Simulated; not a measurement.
Timings for Si2H2SCl3: PBE, CCSD(T) and more

Si2H2SCl3 (SMILES Cl[SiH]S[SiH](Cl)Cl) has 8 atoms, and is taken here as neutral and with spin multiplicity 2. A run at the CCSD(T)/def2-TZVPP level (280 basis functions) took 11 s, on one NVIDIA H100 GPU and 2 threads of an AMD EPYC 7R13 (Zen 3). Every run below took under a minute.

Neighbour distances: Si–Cl 2.04 to 2.05 Å, Si–S 2.12 to 2.14 Å, Si–H 1.47 to 1.49 Å. Single points, computed with an electronic-structure code. Settings: unrestricted. Each one ran with one NVIDIA H100 GPU and 2 threads of an AMD EPYC 7R13 (Zen 3).

Method     Basis                       Energy (hartree)  Correlation energy (hartree)  Dipole (D)  Wall time  Notes
PBE-D4     def2-TZVPP (280 functions)  −2358.20970       –                             0.74        2.4 s      also forces
r²SCAN-D4  def2-TZVPP (280 functions)  −2359.06806       –                             0.79        2.7 s      also forces
B3LYP-D4   def2-TZVPP (280 functions)  −2359.34317       –                             0.83        4.5 s      also forces
PBE0-D4    def2-TZVPP (280 functions)  −2358.40763       –                             –           2.1 s
ωB97M-V    def2-TZVPP (280 functions)  −2359.10189       –                             0.82        8.5 s      also forces
B2PLYP     def2-TZVPP (280 functions)  −2358.46797       –                             –           2.5 s      30 frozen orbitals
MP2        def2-QZVPP (480 functions)  −2356.42956       −1.04641                      –           3.5 s      30 frozen orbitals
CCSD(T)    def2-TZVPP (280 functions)  −2356.39125       −1.07514                      –           11 s       30 frozen orbitals

No ratio to PBE-D4/def2-TZVPP is drawn for the higher levels, because of different settings or searches for a lower state.

The CCSD(T)/def2-TZVPP run was launched with:
    dft run in.yaml --threads 2 --pin off --events-out ev --progress --plain --max-ram 31744MiB --backend cuda --devices 0, --max-vram 18GiB

Times are wall-clock times, each measured once on a host shared with other jobs, which makes it rough. Other jobs may have used the GPU too. The program was a development build of December 2026, and later builds may differ in speed. Unless noted, its times include a search for a lower state from other starts. Results belong to these settings; their convergence is not shown here.
